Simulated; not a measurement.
# CH5ClOSSi at 8 levels of theory: results, times and hardware

CH5ClOSSi (SMILES C[Si](O)(S)Cl) has 10 atoms, and is taken here as neutral and with spin multiplicity 1. A run at the CCSD(T)/def2-TZVPP level (258 basis functions) finished in 2.2 min, on 4 threads of an Arm Neoverse V2. Every run below took under five minutes.

Neighbour distances include: Si–Cl 2.06 Å, Si–S 2.13 Å, Si–O 1.63 Å, Si–C 1.84 Å. Single points, computed with an electronic-structure code. Each run used 4 threads of an Arm Neoverse V2.

| Method | Basis | Energy (hartree) | Correlation energy (hartree) | HOMO–LUMO gap (eV) | Dipole (D) | Wall time | Notes |
| --- | --- | --- | --- | --- | --- | --- | --- |
| PBE-D4 | def2-TZVPP (258 functions) | −1263.83387 | – | 5.91 | 1.67 | 2.4 s | also forces |
| r²SCAN-D4 | def2-TZVPP (258 functions) | −1264.33353 | – | 6.61 | 1.74 | 4.7 s | also forces |
| PBE0-D4 | def2-TZVPP (258 functions) | −1263.94037 | – | 8.09 | – | 2.9 s |  |
| ωB97M-V | def2-TZVPP (258 functions) | −1264.36494 | – | 11.92 | 1.66 | 12 s | also forces |
| ωB97X-V | def2-TZVPP (258 functions) | −1264.26221 | – | 12.46 | – | 7.5 s |  |
| B2PLYP | def2-TZVPP (258 functions) | −1264.00924 | – | – | – | 5.0 s | 17 frozen orbitals |
| MP2 | def2-QZVPP (474 functions) | −1262.87552 | −0.97981 | – | – | 19 s | 17 frozen orbitals |
| CCSD(T) | def2-TZVPP (258 functions) | −1262.85140 | −0.99437 | – | – | 2.2 min | 17 frozen orbitals |

At the same numerical settings on the same kind of machine, r²SCAN-D4/def2-TZVPP took about 2.0 times as long as PBE-D4/def2-TZVPP, and ωB97M-V/def2-TZVPP about 4.9 times. No ratio to PBE-D4/def2-TZVPP is drawn for the other higher levels, since the runs differ in settings.

The CCSD(T)/def2-TZVPP run was launched with `dft run in.yaml --threads 4 --pin off --events-out ev --progress --plain --max-ram 10444MiB`.

Times are wall-clock times, each measured once on a host shared with other jobs, which makes it rough. The program was a development build of December 2026, and later builds may differ in speed. Unless noted, its times include a search for a lower state from other starts. Results belong to these settings; their convergence is not shown here.
